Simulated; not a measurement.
# How long does HSE06 take for Ga15N15O?

The system is a supercell of composition Ga15N15O. A run at the HSE06 level (31 atoms, 1×1×1 shifted k mesh) took 42 s, on one NVIDIA H100 GPU and 2 threads of an AMD EPYC 7R13 (Zen 3), building on an earlier run. Every run below took under a minute.

Cell: 31 atoms, edges of 6.437, 6.437 and 10.487 Å, angles of 90°, 90° and 120°, 12.14 Å³ per atom. Single points with forces, run with an electronic-structure code. Settings: a 1×1×1 shifted k mesh; spin-polarised; total moment held. Hardware for each run: one NVIDIA H100 GPU and 2 threads of an AMD EPYC 7R13 (Zen 3).

| Method | Basis | Gap (eV) | Largest force (eV/Å) | Net moment (μB) | Wall time | Notes |
| --- | --- | --- | --- | --- | --- | --- |
| PBE | PAW (an earlier set), 550 eV | 0.68 | 0.017 | 2.00 | 5.1 s |  |
| r²SCAN | PAW (an earlier set), 500 eV | 0.88 | 0.266 | 2.00 | 2.8 s |  |
| HSE06 | PAW (an earlier set), 420 eV | 1.51 | 0.488 | 2.00 | 42 s | started from an earlier run; also populations, field gradients and analysis of states |

No ratio to PBE is drawn for r²SCAN or HSE06, since the runs differ in settings. At one k point in this cell, the results of HSE06 may be off.

Times are wall-clock times, each measured once on a shared host, where other jobs can slow it. Other jobs may have used the GPU too. The program was a development build of December 2026, and later builds may differ in speed. With spin, its times can include a search for a lower state. Gaps lie between the cell's highest filled and lowest empty level on the k mesh. The 1×1×1 mesh is coarse, and a denser one would cost more. The results hold for the settings shown, and need not be converged.
